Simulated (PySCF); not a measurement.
# How long does CAM-B3LYP take for C10H14F4O3?

C10H14F4O3 (SMILES C#CCOCCOCCOCC(F)(F)C(F)F) has 31 atoms, and is taken here as neutral and with spin multiplicity 1. An NMR calculation at the CAM-B3LYP/pcseg-0 level (181 basis functions) took 25 s in PySCF, on 1 thread of an Arm Neoverse V2.

Neighbour distances: C–F 1.35 to 1.36 Å, C–O 1.39 to 1.42 Å, C–C 1.20 to 1.55 Å, C–H 1.05 to 1.10 Å. NMR calculations, computed with PySCF 2.14.0 (with in-house routines). Settings: density fitting. Hardware for each run: 1 thread of an Arm Neoverse V2.
- CAM-B3LYP (pcseg-0, 181 functions): 25 s; mean C shielding 126.0 ppm, mean H shielding 29.07 ppm, HOMO–LUMO gap 10.70 eV
- ωB97X (MINI, 99 functions): 12 s; mean C shielding 161.0 ppm, mean H shielding 27.41 ppm, HOMO–LUMO gap 12.28 eV

No cost ratio is given, since the runs differ in settings.

Times are wall-clock times, each measured once on a host shared with other jobs, which makes it rough. The results hold for the settings shown, and need not be converged.
